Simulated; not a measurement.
# GeSiH5SI at 11 levels of theory: results, times and hardware

GeSiH5SI (SMILES [GeH3][S][SiH2]I) has 9 atoms, and is taken here as neutral and with spin multiplicity 1. A run at the CCSD(T)/def2-TZVPP level (252 basis functions) took 87 s, on 4 threads of an AMD EPYC 9R45 (Zen 5).

Neighbour distances include: Si–I 2.43 Å, Ge–S 2.23 Å, Si–S 2.12 Å, Ge–H 1.53 to 1.54 Å. Single points, computed with an electronic-structure code. Settings: core potential. Each run used 4 threads of an AMD EPYC 9R45 (Zen 5).

| Method | Basis | Energy (hartree) | Correlation energy (hartree) | HOMO–LUMO gap (eV) | Dipole (D) | Wall time | Notes |
| --- | --- | --- | --- | --- | --- | --- | --- |
| LDA | def2-TZVPP (252 functions) | −3059.36194 | – | 4.43 | – | 0.65 s |  |
| BLYP-D4 | def2-TZVPP (252 functions) | −3065.50665 | – | 4.58 | – | 0.90 s |  |
| B97M-V | def2-TZVPP (252 functions) | −3064.93233 | – | 5.26 | – | 3.3 s |  |
| r²SCAN-D4 | def2-TZVPP (252 functions) | −3065.56375 | – | 5.16 | 2.17 | 2.0 s | also forces |
| HSE06-D4 | def2-TZVPP (252 functions) | −3064.98928 | – | 5.86 | – | 1.9 s |  |
| LC-ωPBE | def2-TZVPP (252 functions) | −3065.06694 | – | 11.41 | – | 1.3 s |  |
| PBE0-D4 | def2-TZVPP (252 functions) | −3065.00513 | – | 6.63 | – | 1.6 s |  |
| B2PLYP | def2-TZVPP (252 functions) | −3064.71772 | – | – | – | 2.5 s | 23 frozen orbitals |
| MP2 | def2-QZVPP (461 functions) | −3063.09682 | −1.51903 | – | – | 9.0 s | 23 frozen orbitals |
| RPA@PBE | def2-TZVPP (252 functions) | −3063.01989 | −1.57632 | – | – | 2.5 s | 23 frozen orbitals |
| CCSD(T) | def2-TZVPP (252 functions) | −3062.61742 | −1.10325 | – | – | 87 s | 23 frozen orbitals |

At the same numerical settings on the same kind of machine, B2PLYP/def2-TZVPP took about 0.76 times as long as B97M-V/def2-TZVPP, RPA@PBE/def2-TZVPP about 0.74 times and CCSD(T)/def2-TZVPP about 26 times. A ratio under one can come from fewer iterations or a quieter host. No ratio to B97M-V/def2-TZVPP is drawn for MP2/def2-QZVPP, since the runs differ in settings.

The CCSD(T)/def2-TZVPP run was launched with `dft run in.yaml --threads 4 --pin off --events-out ev --progress --plain --max-ram 10444MiB`.

Each time is the wall time of a single run on a shared host, where other jobs can slow it. The program was a development build of December 2026, and later builds may differ in speed. Unless noted, its times include a search for a lower state from other starts. The results hold for the settings shown, and need not be converged.
